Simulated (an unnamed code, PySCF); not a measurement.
# The cost of calculations on C3H8FGeN

C3H8FGeN (SMILES C[C](=CF)[GeH2][NH2]) has 14 atoms, and is taken here as neutral and with spin multiplicity 1. An NMR calculation at the PBE0/6-31G* level (118 basis functions) finished in PySCF.

Neighbour distances include: Ge–N 1.82 Å, Ge–C 1.97 Å, C–F 1.36 Å, C–C 1.32 to 1.49 Å. Single points, run with the unnamed code. Each run used 4 threads of an Arm Neoverse V1.

| Method | Basis | Energy (hartree) | Wall time | Notes |
| --- | --- | --- | --- | --- |
| r²SCAN-D4 | def2-SVP (142 functions) | −2350.09035 | 2.1 s | no search from other starts |
| HF | STO-3G (51 functions) | −2320.39793 | 0.22 s |  |

No ratio is drawn from the two times, since the runs differ in settings.

Neighbour distances include: Ge–N 1.82 Å, Ge–C 1.97 Å, C–F 1.36 Å, C–C 1.32 to 1.49 Å. NMR calculation with fields on a grid, computed with PySCF 2.14.0 (with in-house routines). Settings: 6-31G* (118 functions); density fitting; PBE0. Result: mean C shielding 104.6 ppm, mean H shielding 29.74 ppm, HOMO–LUMO gap 7.20 eV.

The r²SCAN-D4/def2-SVP run was launched with `dft run input.yaml --threads 4 --pin off --max-ram 7830MiB --events-out events.jsonl --progress --plain --runs-dir runs`.

Each time is the wall time of a single run on a host shared with other jobs, which makes it rough. The unnamed code was a development build of December 2026, and later builds may differ in speed. Unless noted, its times include a search for a lower state from other starts. The results hold for the settings shown, and need not be converged.
